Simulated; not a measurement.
# What PBE and CCSD(T) cost for AlSiH2ClF

AlSiH2ClF has 6 atoms, and is taken here with a charge of −1 and with spin multiplicity 1. A run at the CCSD(T)/def2-TZVPPD level (221 basis functions) needed 78 s, on 2 threads of an Arm Neoverse V2. Every run below took under five minutes.

Neighbour distances: Si–Cl 2.16 Å, Al–Si 2.42 Å, Si–F 1.65 Å, Al–H 1.63 Å. Single points, run with an electronic-structure code. Settings: def2-TZVPPD (221 functions). Each run used 2 threads of an Arm Neoverse V2.
- PBE-D4: 2.5 s; energy −1092.80973 hartree
- r²SCAN-D4: 4.9 s; energy −1093.24538 hartree
- B3LYP-D4: 3.8 s; energy −1093.44161 hartree
- PBE0-D4: 3.9 s; energy −1092.88925 hartree, HOMO–LUMO gap 2.78 eV
- ωB97M-V: 12 s; energy −1093.28016 hartree
- CCSD(T) (16 frozen orbitals): 78 s; energy −1091.84922 hartree, correlation energy −0.72517 hartree

At the same numerical settings on the same kind of machine, r²SCAN-D4 took about 1.9 times as long as PBE-D4, ωB97M-V about 4.7 times and CCSD(T) about 30 times.

The CCSD(T) run was launched with `dft run in.yaml --threads 2 --pin off --events-out ev --progress --plain --max-ram 4352MiB`.

Times are wall-clock times, each measured once on a shared host, where other jobs can slow it. The times of the program are those of a development build of December 2026. Unless noted, its times include a search for a lower state from other starts. The results hold for the settings shown, and need not be converged.
